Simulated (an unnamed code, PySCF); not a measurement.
# The cost of calculations on C4H5BCl2

C4H5BCl2 (SMILES ClB(Cl)C12CC1C2) has 12 atoms, and is taken here as neutral and with spin multiplicity 1. An NMR calculation at the PBE0/pcSseg-1 level (158 basis functions) took 16 s in PySCF, on 1 thread of an Arm Neoverse V1.

Neighbour distances: B–Cl 1.76 Å, C–C 1.48 to 1.52 Å, B–C 1.52 Å, C–H 1.09 to 1.10 Å. NMR calculations, computed with PySCF 2.14.0 (with in-house routines). Settings: density fitting. Hardware for each run: 1 thread of an Arm Neoverse V1.

| Method | Basis | Mean C shielding (ppm) | Mean H shielding (ppm) | HOMO–LUMO gap (eV) | Wall time | Notes |
| --- | --- | --- | --- | --- | --- | --- |
| KT3 | pcSseg-2 (336 functions) | 153.1 | 29.63 | 4.59 | 74 s |  |
| PBE0 | pcSseg-1 (158 functions) | 155.1 | 29.42 | 6.42 | 16 s | continuum solvent, tetrahydrofuran; also field gradients |

No cost ratio is given, since the runs differ in settings.

Another geometry was used too. Neighbour distances: B–Cl 1.73 Å, C–C 1.48 to 1.52 Å, B–C 1.51 Å, C–H 1.07 to 1.08 Å. Single point, run with the unnamed code. Settings: def2-SVP (131 functions); no search from other starts. r²SCAN-D4 result: energy −1100.12907 hartree.

The r²SCAN-D4/def2-SVP run was launched with `dft run input.yaml --threads 4 --pin off --max-ram 7830MiB --events-out events.jsonl --progress --plain --runs-dir runs`.

Times are wall-clock times, each measured once on a shared host, where other jobs can slow it. The results hold for the settings shown, and need not be converged.
